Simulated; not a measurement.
# How long does CCSD(T) take for Ca3Se3?

Ca3Se3 has 6 atoms, and is taken here as neutral and with spin multiplicity 1. A run at the CCSD(T)/def2-SVP level (168 basis functions) finished in 1.7 min, on 4 threads of an Arm Neoverse V1, building on an earlier run. Every run below took under five minutes.

Neighbour distances: Ca–Se 2.59 to 3.00 Å, Ca–Ca 3.56 Å. Single points, run with an electronic-structure code. Settings: no search from other starts. Each run used 4 threads of an Arm Neoverse V1.

| Method | Basis | Energy (hartree) | Correlation energy (hartree) | HOMO–LUMO gap (eV) | Dipole (D) | Wall time | Notes |
| --- | --- | --- | --- | --- | --- | --- | --- |
| LDA | def2-TZVP (252 functions) | −9222.02619 | – | 2.02 | – | 3.6 s | started from an earlier run |
| PBE-D4 | def2-TZVP (252 functions) | −9236.04326 | – | 1.96 | – | 6.5 s | started from an earlier run |
| r²SCAN-D4 | def2-TZVP (252 functions) | −9237.65308 | – | 2.59 | – | 14 s | started from an earlier run |
| HF | def2-SVPD (204 functions) | −9229.04408 | – | – | 12.49 | 7.0 s | also forces |
| B3LYP-D4 | def2-TZVP (252 functions) | −9237.94743 | – | 2.89 | – | 13 s | started from an earlier run |
| PBE0-D4 | def2-TZVP (252 functions) | −9236.41004 | – | 3.36 | 10.58 | 21 s | started from an earlier run; also forces |
| PBE-QIDH | def2-TZVP (252 functions) | −9235.14526 | – | – | – | 22 s | 42 frozen orbitals; started from an earlier run |
| MP2 | def2-TZVP (252 functions) | −9231.58122 | −1.40838 | – | – | 13 s | 42 frozen orbitals; started from an earlier run |
| RPA@PBE | def2-TZVP (252 functions) | −9232.18794 | −2.12505 | – | – | 14 s | 42 frozen orbitals; started from an earlier run |
| CCSD(T) | def2-SVP (168 functions) | −9230.13955 | −1.10819 | – | – | 1.7 min | 42 frozen orbitals; started from an earlier run |

No ratio to PBE-D4/def2-TZVP is drawn for the higher levels, because of different settings or a start from an earlier run.

The CCSD(T)/def2-SVP run was launched with `dft run in.yaml --threads 4 --pin off --events-out ev --progress --plain --max-ram 4787MiB`.

Times are wall-clock times, each measured once on a host shared with other jobs, which makes it rough. The times of the program are those of a development build of December 2026. The results hold for the settings shown, and need not be converged.
